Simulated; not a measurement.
# C2HS: results and run times by method

C2HS (SMILES C#C[S-]) has 4 atoms, and is taken here with a charge of −1 and with spin multiplicity 3, which need not be its ground state. A run at the PBE0/def2-TZVPD level (129 basis functions) finished in 2.4 min, on 1 thread of an Intel Xeon at 2.5 GHz (Skylake/Cascade Lake).

Neighbour distances: C–S 1.68 Å, C–C 1.25 Å, C–H 1.07 Å. Single point, computed with an electronic-structure code. Settings: def2-TZVPD (129 functions); unrestricted. PBE0 took 2.4 min on 1 thread of an Intel Xeon at 2.5 GHz (Skylake/Cascade Lake). Result: energy −474.66301 hartree.

Another geometry was used too. Neighbour distances: C–S 1.65 Å, C–C 1.21 Å, C–H 1.05 Å. Single point, computed with an electronic-structure code. Settings: def2-SVPD (75 functions); unrestricted; no search from other starts. r²SCAN-D4 took 37 s on 1 thread of an Intel Xeon at 2.5 GHz (Skylake/Cascade Lake). Result: energy −474.58526 hartree.

The PBE0/def2-TZVPD run was launched with `dft run input.yaml --threads 1 --pin off --max-ram 2610MiB --events-out events.jsonl --progress --plain --runs-dir runs`.

Each time is the wall time of a single run on a host shared with other jobs, which makes it rough. The times of the program are those of a development build of December 2026. Unless noted, its times include a search for a lower state from other starts. The results hold for the settings shown, and need not be converged.
